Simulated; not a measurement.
Cu3Br4: results and run times by method

Cu3Br4 has 7 atoms, and is taken here with a charge of −1 and with spin multiplicity 3, which need not be its ground state. A run at the r²SCAN-D4/def2-SVP level (221 basis functions) took 1.8 min, on 4 threads of an Arm Neoverse V1, building on an earlier run. Every run below took under five minutes.

Neighbour distances: Cu–Br 2.34 to 2.48 Å, Cu–Cu 2.47 to 2.53 Å. Single points, computed with an electronic-structure code. Settings: def2-SVP (221 functions); unrestricted; no search from other starts. Hardware for each run: 4 threads of an Arm Neoverse V1.

Method     Energy (hartree)  Wall time  Notes
PBE-D4     −15214.28515      38 s
r²SCAN-D4  −15216.51029      1.8 min    started from an earlier run

No ratio is drawn from the two times, since the runs differ in settings. The highest filled level lies above zero in at least one run, where the extra charge is then held only by the finite basis.

The r²SCAN-D4 run was launched with:
    dft run in.yaml --threads 4 --pin off --events-out ev --progress --plain --max-ram 4787MiB

Times are wall-clock times, each measured once on a host shared with other jobs, which makes it rough. The times of the program are those of a development build of December 2026. The results hold for the settings shown, and need not be converged.
